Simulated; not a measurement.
# Timings for Si26C27: PBE, HSE06 and more

The system is a supercell of composition Si26C27 with a charge of +1 per cell. A run at the HSE06 level (53 atoms, 1×1×1 shifted k mesh) took 26 s, on one NVIDIA H100 GPU and 4 threads of an AMD EPYC 7R13 (Zen 3), building on an earlier run. Every run below took under a minute.

Cell: 53 atoms, edges of 9.291 Å, angles of 60°, 10.70 Å³ per atom. Single points with forces, computed with an electronic-structure code. Settings: spin-polarised; total moment held. Each one ran with one NVIDIA H100 GPU and 4 threads of an AMD EPYC 7R13 (Zen 3).

| Method | Basis | k mesh | Gap (eV) | Largest force (eV/Å) | Net moment (μB) | Wall time | Notes |
| --- | --- | --- | --- | --- | --- | --- | --- |
| PBE | PAW (an earlier set), 420 eV | 2×2×2 shifted | none | 0.015 | 1.00 | 7.8 s | started from an earlier run; also populations, field gradients and analysis of states |
| r²SCAN | PAW (an earlier set), 500 eV | 2×2×2 shifted | 0.09 | 0.071 | 1.00 | 4.4 s |  |
| HSE06 | PAW (an earlier set), 420 eV | 1×1×1 shifted | – | 0.546 | – | 26 s | started from an earlier run; also populations, field gradients and analysis of states |

No ratio to PBE is drawn for r²SCAN or HSE06, since the runs differ in settings. At one k point in this cell, the results of HSE06 may be off.

Times are wall-clock times, each measured once on a host shared with other jobs, which makes it rough. Other jobs may have used the GPU too. The times of the program are those of a development build of December 2026. With spin, its times can include a search for a lower state. Gaps lie between the cell's highest filled and lowest empty level on the k mesh. The 1×1×1 mesh is coarse, and a denser one would cost more. Results belong to these settings; their convergence is not shown here.
